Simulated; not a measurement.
# C2H6BGaO at 2 levels of theory: results, times and hardware

C2H6BGaO (SMILES [CH3][Ga]1[BH]O[CH2]1) has 11 atoms, and is taken here as neutral and with spin multiplicity 3, which need not be its ground state. A run at the LC-ωPBE/x2c-TZVPPall level (256 basis functions) needed 27 s, on 4 threads of an Arm Neoverse V1. Every run below took under a minute.

Neighbour distances include: Ga–C 1.96 to 2.05 Å, Ga–B 2.12 Å, C–O 1.47 Å, B–O 1.35 Å. Single point, run with an electronic-structure code. Settings: 6-31G (75 functions); unrestricted. BHLYP took 2.6 s on 4 threads of an Arm Neoverse V1. Result: energy −2104.10679 hartree.

Another geometry was used too. Neighbour distances: Ga–C 2.45 Å, B–O 1.68 Å. No bond of normal length joins its 9 pieces, which come within 1.36 Å. The geometry need not be a minimum. Single point, computed with an electronic-structure code. Settings: x2c-TZVPPall (256 functions); unrestricted; scalar-relativistic. LC-ωPBE took 27 s on 4 threads of an Arm Neoverse V1. Result: energy −2123.11082 hartree.

The LC-ωPBE/x2c-TZVPPall run was launched with `dft run in.yaml --threads 4 --pin off --events-out ev --progress --plain --max-ram 10444MiB`.

Times are wall-clock times, each measured once on a shared host, where other jobs can slow it. The program was a development build of December 2026, and later builds may differ in speed. Unless noted, its times include a search for a lower state from other starts. Results belong to these settings; their convergence is not shown here.
